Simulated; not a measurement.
# Timings for C14H10O2: PBE and PBE0

C14H10O2 (SMILES O=Cc1ccc(C(=O)c2ccccc2)cc1) has 26 atoms, and is taken here as neutral and with spin multiplicity 3, which need not be its ground state. A run at the PBE0-D4/def2-SVP level (274 basis functions) finished in 28 s, on 4 threads of an Arm Neoverse V1. Every run below took under a minute.

Neighbour distances: C–O 1.21 to 1.22 Å, C–C 1.39 to 1.50 Å, C–H 1.09 to 1.12 Å. Single points, computed with an electronic-structure code. Settings: def2-SVP (274 functions); unrestricted; no search from other starts. Hardware for each run: 4 threads of an Arm Neoverse V1.
- PBE-D4 (started from an earlier run): 15 s; energy −688.56292 hartree
- PBE0-D4: 28 s; energy −688.58094 hartree

No ratio is drawn from the two times, since the runs differ in settings.

The PBE0-D4 run was launched with `dft run in.yaml --threads 4 --pin off --events-out ev --progress --plain --max-ram 9574MiB`.

Times are wall-clock times, each measured once on a host shared with other jobs, which makes it rough. The times of the program are those of a development build of December 2026. Results belong to these settings; their convergence is not shown here.
